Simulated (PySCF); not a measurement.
# C5H8P2 at 3 levels of theory: results, times and hardware

C5H8P2 (SMILES PP1C=CCC=C1) has 15 atoms, and is taken here as neutral and with spin multiplicity 1. A TDDFT calculation at the PBE0/def2-SVPD level (212 basis functions) took 45 s in PySCF, on 1 thread of an Intel Xeon Platinum 8488C (Sapphire Rapids). Every run below took under a minute.

Neighbour distances include: P–P 2.18 Å, C–P 1.81 Å, C–C 1.33 to 1.50 Å, P–H 1.39 Å. TDDFT calculations with polarisability, run with PySCF 2.14.0 (with in-house routines). Settings: density fitting. Hardware for each run: 1 thread of an Intel Xeon Platinum 8488C (Sapphire Rapids).

| Method | Basis | Lowest singlet excitation (eV) | HOMO–LUMO gap (eV) | Wall time | Notes |
| --- | --- | --- | --- | --- | --- |
| LDA | ANO-RCC-VDZP (146 functions) | 4.12 | 3.84 | 13 s | 3 singlets and 5 triplets; Tamm–Dancoff; continuum solvent, cyclohexane |
| PBE0 | def2-SVPD (212 functions) | 4.58 | 5.71 | 45 s | 6 singlets and 2 triplets; also fields on a grid |
| ωB97X | IGLO-II (228 functions) | 5.28 | 10.02 | 38 s | 1 singlet and 2 triplets; Tamm–Dancoff |

No ratio to LDA/ANO-RCC-VDZP is drawn for PBE0/def2-SVPD or ωB97X/IGLO-II, since the runs differ in settings.

Times are wall-clock times, each measured once on a host shared with other jobs, which makes it rough. Results belong to these settings; their convergence is not shown here.
